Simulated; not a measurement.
# InGaBNH6: results and run times by method

InGaBNH6 has 10 atoms, and is taken here as neutral and with spin multiplicity 1. A run at the r²SCAN-D4/def2-SVP level (116 basis functions) needed 3.3 s, on 2 threads of an Arm Neoverse V1. Every run below took under ten seconds.

Neighbour distances: Ga–N 2.17 Å, B–N 1.59 Å, N–H 1.02 Å, B–H 1.19 to 1.25 Å. No bond of normal length joins GaBNH5, In and H, which come within 2.36 Å. Single points, run with an electronic-structure code. Each one ran with 2 threads of an Arm Neoverse V1.
- r²SCAN-D4 (def2-SVP, 116 functions; no search from other starts; core potential): 3.3 s; energy −2197.90125 hartree
- HF (STO-3G, 61 functions): 4.5 s; energy −7665.20806 hartree

No cost ratio is given, since the runs differ in settings.

The r²SCAN-D4/def2-SVP run was launched with `dft run input.yaml --threads 2 --pin off --max-ram 4350MiB --events-out events.jsonl --progress --plain --runs-dir runs`.

Times are wall-clock times, each measured once on a host shared with other jobs, which makes it rough. The program was a development build of December 2026, and later builds may differ in speed. Unless noted, its times include a search for a lower state from other starts. Results belong to these settings; their convergence is not shown here.
